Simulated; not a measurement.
SnN3H4: results and run times by method

SnN3H4 (SMILES N.[N][N][SnH]) has 8 atoms, and is taken here as neutral and with spin multiplicity 2. A run at the r²SCAN-D4/def2-SVP level (88 basis functions) needed 6.6 s, on 2 threads of an Intel Xeon at 2.5 GHz (Skylake/Cascade Lake). Every run below took under ten seconds.

Neighbour distances: Sn–N 2.08 Å, N–N 1.14 Å, Sn–H 1.83 Å, N–H 1.01 Å. No bond of normal length joins SnN2H and NH3, which come within 2.80 Å. Single points, computed with an electronic-structure code. Settings: unrestricted. Each run used 2 threads of an Intel Xeon at 2.5 GHz (Skylake/Cascade Lake).

Method     Basis                    Energy (hartree)  Wall time  Notes
r²SCAN-D4  def2-SVP (88 functions)  −380.79342        6.6 s      no search from other starts; core potential
HF         STO-3G (46 functions)    −6126.74852       9.6 s

No ratio is drawn from the two times, since the runs differ in settings. ⟨S²⟩ of the unrestricted determinant reaches 0.94, against 0.75 for a pure spin state.

The r²SCAN-D4/def2-SVP run was launched with:
    dft run input.yaml --threads 2 --pin off --max-ram 4350MiB --events-out events.jsonl --progress --plain --runs-dir runs

Each time is the wall time of a single run on a shared host, where other jobs can slow it. The program was a development build of December 2026, and later builds may differ in speed. Unless noted, its times include a search for a lower state from other starts. The results hold for the settings shown, and need not be converged.
